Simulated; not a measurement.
# The cost of calculations on CH5NSZn

CH5NSZn has 9 atoms, and is taken here as neutral and with spin multiplicity 1. A run at the r²SCAN-D4/def2-SVP level (102 basis functions) took 1.6 s, on 2 threads of an Arm Neoverse V2. Every run below took under ten seconds.

Neighbour distances include: Zn–N 2.23 Å, C–S 1.73 Å, C–N 1.26 Å, Zn–H 1.50 to 1.51 Å. Single points, computed with an electronic-structure code. Each run used 2 threads of an Arm Neoverse V2.
- r²SCAN-D4 (def2-SVP, 102 functions; no search from other starts): 1.6 s; energy −2272.84861 hartree
- HF (STO-3G, 42 functions): 1.7 s; energy −2244.33293 hartree

No ratio is drawn from the two times, since the runs differ in settings.

The r²SCAN-D4/def2-SVP run was launched with `dft run input.yaml --threads 2 --pin off --max-ram 4350MiB --events-out events.jsonl --progress --plain --runs-dir runs`.

Each time is the wall time of a single run on a shared host, where other jobs can slow it. The times of the program are those of a development build of December 2026. Unless noted, its times include a search for a lower state from other starts. Results belong to these settings; their convergence is not shown here.
